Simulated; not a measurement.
# NaNO2 at 2 levels of theory: results, times and hardware

NaNO2 has 4 atoms, and is taken here as neutral and with spin multiplicity 1. A run at the r²SCAN-D4/def2-SVP level (57 basis functions) took 0.75 s, on 2 threads of an Intel Xeon at 2.7 GHz. Every run below took under ten seconds.

Neighbour distances: Na–O 2.06 Å, Na–N 2.03 Å, O–O 1.39 Å, N–O 1.42 Å. Single points, computed with an electronic-structure code. Each one ran with 2 threads of an Intel Xeon at 2.7 GHz.
- r²SCAN-D4 (def2-SVP, 57 functions; no search from other starts): 0.75 s; energy −366.91064 hartree
- HF (STO-3G, 24 functions): 0.10 s; energy −361.18384 hartree

No ratio is drawn from the two times, since the runs differ in settings.

The r²SCAN-D4/def2-SVP run was launched with `dft run input.yaml --threads 2 --pin off --max-ram 4350MiB --events-out events.jsonl --progress --plain --runs-dir runs`.

Times are wall-clock times, each measured once on a host shared with other jobs, which makes it rough. The program was a development build of December 2026, and later builds may differ in speed. Unless noted, its times include a search for a lower state from other starts. Results belong to these settings; their convergence is not shown here.
